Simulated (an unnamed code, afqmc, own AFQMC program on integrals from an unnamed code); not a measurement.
# What PBE and CCSD(T) cost for MgPH2

MgPH2 has 4 atoms, and is taken here as neutral and with spin multiplicity 4, which need not be its ground state. A run at the CCSD(T)/def2-QZVPP level (193 basis functions) needed 15 s in the unnamed code, on 4 threads of an Arm Neoverse V2.

Neighbour distances: Mg–P 2.69 Å, P–H 1.42 Å, Mg–H 1.80 Å. The geometry need not be a minimum. Single points, computed with the unnamed code. Settings: unrestricted.

| Method | Basis | Energy (hartree) | Correlation energy (hartree) | Wall time | Hardware | Notes |
| --- | --- | --- | --- | --- | --- | --- |
| BLYP | def2-QZVPP (193 functions) | −542.54239 | – | 4.8 s | 1 thread, Arm Neoverse V2 |  |
| PBE | def2-QZVPP (193 functions) | −542.25267 | – | 4.2 s | 1 thread, Arm Neoverse V2 |  |
| B97M-V | def2-QZVPP (193 functions) | −542.40461 | – | 18 s | 1 thread, Arm Neoverse V2 |  |
| r²SCAN | def2-QZVPP (193 functions) | −542.48671 | – | 11 s | 1 thread, Arm Neoverse V2 |  |
| HF | def2-QZVPP (193 functions) | −541.45177 | – | 4.2 s | 1 thread, Arm Neoverse V2 |  |
| B3LYP | def2-QZVPP (193 functions) | −542.58109 | – | 7.0 s | 1 thread, Arm Neoverse V2 |  |
| PBE0 | def2-QZVPP (193 functions) | −542.30006 | – | 6.5 s | 1 thread, Arm Neoverse V2 |  |
| ωB97M-V | def2-QZVPP (193 functions) | −542.48280 | – | 19 s | 1 thread, Arm Neoverse V2 |  |
| B2PLYP | def2-QZVPP (193 functions) | −542.29454 | – | 9.5 s | 1 thread, Arm Neoverse V2 | 10 frozen orbitals |
| MP2 | def2-QZVPP (193 functions) | −541.61267 | −0.16089 | 7.0 s | 1 thread, Arm Neoverse V1 | 10 frozen orbitals |
| CCSD(T) | def2-TZVPP (102 functions) | −541.62240 | −0.18911 | 2.6 s | 1 × NVIDIA H100 + 2 threads, AMD EPYC 7R13 (Zen 3) | 10 frozen orbitals |
| CCSD(T) | def2-QZVPP (193 functions) | −541.65199 | −0.20021 | 15 s | 4 threads, Arm Neoverse V2 | 10 frozen orbitals |
| CCSDT(Q) | cc-pVDZ (46 functions) | −541.58056 | −0.15465 | 16 s | 1 thread, Intel Xeon Platinum 8259CL (Cascade Lake) | 10 frozen orbitals |

No ratio to PBE/def2-QZVPP is drawn for the higher levels, because of different hardware or settings or searches for a lower state. MP2/def2-QZVPP gives 80 % of the correlation energy of CCSD(T)/def2-QZVPP.

The geometry is the same as above. Single point, computed with afqmc (an in-house AFQMC program). Settings: cc-pVDZ (46 functions); unrestricted; 9 correlated electrons; integrals made beforehand. AFQMC/CISD (phaseless, with the CISD trial state; statistical error 0.29 millihartree) result: energy −541.57964 hartree.

The CCSD(T)/def2-QZVPP run was launched with `dft run in.yaml --threads 4 --pin off --events-out ev --progress --plain --max-ram 9574MiB`.

Times are wall-clock times, each measured once on a shared host, where other jobs can slow it. Other jobs may have used the GPU too. The times of the unnamed code are those of a development build of December 2026. Unless noted, its times include a search for a lower state from other starts. The results hold for the settings shown, and need not be converged.
